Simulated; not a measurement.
What PBEsol and HSE06 cost for MgSi24O48

The system is a supercell of composition MgSi24O48 with a charge of −1 per cell. A run at the HSE06 level (73 atoms, 1×1×1 shifted k mesh) took 36 s, on one NVIDIA GB300 GPU and 8 threads of an Arm Neoverse V2. Every run below took under a minute.

Cell: 73 atoms, edges of 9.902, 9.902 and 10.886 Å, angles of 90°, 90° and 120°, 12.66 Å³ per atom. Single point with forces, populations and analysis of states, run with an electronic-structure code. Settings: plane waves to 420 eV with PAW; a 1×1×1 shifted k mesh; spin-polarised; symmetry off. HSE06 took 36 s on one NVIDIA GB300 GPU and 8 threads of an Arm Neoverse V2. Result: gap 2.31 eV, largest force 0.592 eV/Å, net moment 1.00 μB.

The forces show that the atoms are well away from equilibrium.

Starting cell: 73 atoms, edges of 9.902, 9.902 and 10.886 Å, angles of 90°, 90° and 120°, 12.66 Å³ per atom. Its atoms' positions may differ from those above. Relaxation of the atoms, computed with an electronic-structure code. Further output: populations. Settings: plane waves to 420 eV with PAW; a 1×1×1 shifted k mesh; spin-polarised; symmetry off. PBEsol took 33 s on one NVIDIA GB300 GPU and 8 threads of an Arm Neoverse V2. Result: gap 1.02 eV, net moment 1.00 μB.

The HSE06 run was launched with:
    dft run in.yaml --threads 8 --pin off --max-ram 118750MiB --runs-dir r --events-out ev --progress --plain --backend cuda --devices 0,

Each time is the wall time of a single run on a shared host, where other jobs can slow it. Other jobs may have used the GPU too. The times of the program are those of a development build of December 2026. With spin, its times can include a search for a lower state. Gaps lie between the cell's highest filled and lowest empty level on the k mesh. The 1×1×1 mesh is coarse, and a denser one would cost more. Results belong to these settings; their convergence is not shown here.
